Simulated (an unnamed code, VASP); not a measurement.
# How long does r²SCAN take for Hf2C?

The system is a crystal of composition Hf2C. A relaxation of cell and atoms at the r²SCAN level (3 atoms, 6×6×6 k mesh) needed 75 s in the unnamed code, on 1 thread of an Intel Xeon at 2.5 GHz (Skylake/Cascade Lake).

Starting cell: 3 atoms, space group R-3m, edges of 5.398 Å, angles of 34.9°, 15.29 Å³ per atom. Relaxation of cell and atoms, run with the unnamed code. Settings: plane waves to 500 eV with PAW; a 6×6×6 k mesh; no spin polarisation. r²SCAN took 75 s on 1 thread of an Intel Xeon at 2.5 GHz (Skylake/Cascade Lake). Result: relaxed volume 16.36 Å³/atom, no gap.

Starting cell: 3 atoms, space group R-3m, edges of 5.546 Å, angles of 34.1°, 15.94 Å³ per atom. Relaxation of cell and atoms, run with VASP 6.6.1. Settings: plane waves to 600 eV with PAW (C, Hf_pv); an 18×18×18 k mesh; no spin polarisation; PBEsol, with 1 MPI rank on an Intel Xeon Platinum 8259CL (Cascade Lake). Result: relaxed volume 15.90 Å³/atom, no gap.

The r²SCAN run was launched with `dft run input.yaml --threads 1 --pin off --max-ram 2560MiB --backend cpu --events-out ev --progress --plain --runs-dir out`.

Each time is the wall time of a single run on a host shared with other jobs, which makes it rough. The times of the unnamed code are those of a development build of December 2026. The results hold for the settings shown, and need not be converged.
